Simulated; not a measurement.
# GaBN at 12 levels of theory: results, times and hardware

GaBN has 3 atoms, and is taken here with a charge of +1 and with spin multiplicity 5, which need not be its ground state. A run at the CCSDT(Q)/cc-pVDZ level (55 basis functions) needed 77 s, on 1 thread of an Arm Neoverse V2. Every run below took under five minutes.

Neighbour distances: Ga–N 1.79 Å, B–N 1.26 Å. Single points, computed with an electronic-structure code.

| Method | Basis | Energy (hartree) | Correlation energy (hartree) | Wall time | Hardware | Notes |
| --- | --- | --- | --- | --- | --- | --- |
| PBE | cc-pVDZ (55 functions) | −2003.46259 | – | 8.0 s | 1 thread, Arm Neoverse V2 | unrestricted |
| revPBE | cc-pVDZ (55 functions) | −2003.70282 | – | 6.0 s | 1 thread, Arm Neoverse V2 | unrestricted |
| r²SCAN | cc-pVDZ (55 functions) | −2003.81294 | – | 28 s | 1 thread, Arm Neoverse V2 | unrestricted; also forces |
| HF | cc-pVDZ (55 functions) | −2001.90193 | – | 3.5 s | 1 thread, Arm Neoverse V2 | unrestricted |
| B3LYP | cc-pVDZ (55 functions) | −2003.90748 | – | 5.5 s | 1 thread, Arm Neoverse V2 | unrestricted |
| HSE06 | cc-pVDZ (55 functions) | −2003.50759 | – | 11 s | 1 thread, Arm Neoverse V2 | unrestricted |
| ωB97M-V | cc-pVDZ (55 functions) | −2003.72802 | – | 46 s | 1 thread, Arm Neoverse V2 | unrestricted; also forces |
| B2PLYP | cc-pVDZ (55 functions) | −2003.36813 | – | 14 s | 1 thread, Arm Neoverse V2 | 16 frozen orbitals; unrestricted |
| MP2 | 6-31G (47 functions) | −2016.95673 | −0.11244 | 6.0 s | 1 thread, Arm Neoverse V2 | 16 frozen orbitals; unrestricted; scalar-relativistic |
| RPA@PBE | cc-pVDZ (55 functions) | −2002.20536 | −0.34185 | 12 s | 1 thread, Arm Neoverse V2 | 16 frozen orbitals; unrestricted |
| CCSD(T) | cc-pVDZ (55 functions) | −2002.10405 | −0.20212 | 17 s | 1 thread, Arm Neoverse V2 | 16 frozen orbitals; unrestricted; also forces |
| CCSD(T) | def2-TZVPP (110 functions) | −2002.20857 | −0.25258 | 9.0 s | 1 × NVIDIA H100 + 2 threads, AMD EPYC 7R13 (Zen 3) | 16 frozen orbitals; restricted open-shell |
| CCSDT(Q) | cc-pVDZ (55 functions) | −2002.10751 | −0.20557 | 77 s | 1 thread, Arm Neoverse V2 | 16 frozen orbitals; unrestricted |

No ratio to PBE/cc-pVDZ is drawn for the higher levels, because of different hardware or settings or searches for a lower state. CCSDT(Q)/cc-pVDZ lies 3.46 millihartree below CCSD(T)/cc-pVDZ.

The CCSDT(Q)/cc-pVDZ run was launched with `dft run in.yaml --threads 1 --pin off --events-out ev --progress --plain --max-ram 2393MiB`.

Each time is the wall time of a single run on a host shared with other jobs, which makes it rough. Other jobs may have used the GPU too. The program was a development build of December 2026, and later builds may differ in speed. Unless noted, its times include a search for a lower state from other starts. Results belong to these settings; their convergence is not shown here.
